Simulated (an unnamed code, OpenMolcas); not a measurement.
# Timings for GeSiH3OCl: PBE, CCSD(T) and more

GeSiH3OCl (SMILES [SiH3][O][Ge][Cl]) has 7 atoms, and is taken here as neutral and with spin multiplicity 3, which need not be its ground state. A run at the CCSD(T)/cc-pVDZ level (92 basis functions) finished in 1.9 min in the unnamed code, on 1 thread of an Arm Neoverse V1.

Neighbour distances: Ge–Cl 2.21 Å, Ge–O 1.77 Å, Si–O 1.66 Å, Si–H 1.48 Å. Single points, run with the unnamed code. Settings: cc-pVDZ (92 functions); unrestricted. Each one ran with 1 thread of an Arm Neoverse V1.

| Method | Energy (hartree) | Correlation energy (hartree) | Wall time | Notes |
| --- | --- | --- | --- | --- |
| PBE | −2902.93353 | – | 25 s |  |
| revPBE | −2903.33986 | – | 22 s |  |
| r²SCAN | −2903.57226 | – | 49 s |  |
| HF | −2900.39558 | – | 9.9 s |  |
| B3LYP | −2903.75220 | – | 29 s |  |
| PBE0 | −2903.05697 | – | 31 s |  |
| ωB97M-V | −2903.48991 | – | 3.4 min |  |
| B2PLYP | −2902.92476 | – | 27 s | 20 frozen orbitals |
| MP2 | −2900.88412 | −0.48854 | 13 s | 20 frozen orbitals |
| RPA@PBE | −2901.17016 | −0.83653 | 39 s | 20 frozen orbitals |
| CCSD(T) | −2900.93933 | −0.54375 | 1.9 min | 20 frozen orbitals |

No ratio to PBE is drawn for the higher levels, because of different settings or searches for a lower state. MP2 gives 90 % of the correlation energy of CCSD(T).

The geometry is the same as above. Single points, run with OpenMolcas 26.06. Settings: cc-pVDZ (92 functions). Hardware for each run: 1 thread of an Intel Xeon 6975P-C (Granite Rapids).

| Method | Energy (hartree) | Dipole (D) | Notes |
| --- | --- | --- | --- |
| PBE | −2902.93353 | 0.87 | unrestricted |
| r²SCAN | −2903.57217 | 1.22 | unrestricted |
| HF | −2900.39558 | 2.07 | unrestricted |
| B3LYP | −2903.75220 | 1.04 | unrestricted |
| CCSD(T) | −2900.93922 | – | 20 frozen orbitals; restricted open-shell |

The CCSD(T) (unnamed code) run was launched with `dft run in.yaml --threads 1 --pin off --max-ram 3480MiB --events-out events.jsonl --progress --plain --runs-dir runs`.

Each time is the wall time of a single run on a shared host, where other jobs can slow it. The unnamed code was a development build of December 2026, and later builds may differ in speed. Unless noted, its times include a search for a lower state from other starts. Results belong to these settings; their convergence is not shown here.
